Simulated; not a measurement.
# AlSi12N16 at 4 levels of theory: results, times and hardware

The system is a supercell of composition AlSi12N16. A run at the HSE06 level (29 atoms, 1×1×1 shifted k mesh) took 28 s, on 8 threads of an Arm Neoverse V1.

Cell: 29 atoms, edges of 7.663, 7.663 and 5.852 Å, angles of 90°, 90° and 120°, 10.26 Å³ per atom. Single points with forces, run with an electronic-structure code. Settings: a 1×1×1 shifted k mesh; spin-polarised; total moment held. Each one ran with 8 threads of an Arm Neoverse V1.
- LDA (plane waves to 420 eV with PAW (an earlier set)): 2.7 s; gap 0.43 eV, largest force 0.130 eV/Å, net moment 1.00 μB
- PBEsol (plane waves to 420 eV with PAW (an earlier set)): 2.7 s; gap 0.63 eV, largest force 0.051 eV/Å, net moment 1.00 μB
- r²SCAN (plane waves to 500 eV with PAW (an earlier set)): 7.1 s; gap 1.18 eV, largest force 0.081 eV/Å, net moment 1.00 μB
- HSE06 (plane waves to 420 eV with PAW (an earlier set)): 28 s; gap 1.60 eV, largest force 0.169 eV/Å, net moment 1.00 μB

No ratio to LDA is drawn for r²SCAN or HSE06, because of different settings or searches for a lower state. From LDA to HSE06 the gap goes from 0.43 to 1.60 eV.

The HSE06 run was launched with `dft run input.yaml --threads 8 --pin off --max-ram 19783MiB --backend cpu --events-out ev --progress --plain --runs-dir out`.

Times are wall-clock times, each measured once on a shared host, where other jobs can slow it. The times of the program are those of a development build of December 2026. With spin, its times can include a search for a lower state. Gaps lie between the cell's highest filled and lowest empty level on the k mesh. The 1×1×1 mesh is coarse, and a denser one would cost more. The results hold for the settings shown, and need not be converged.
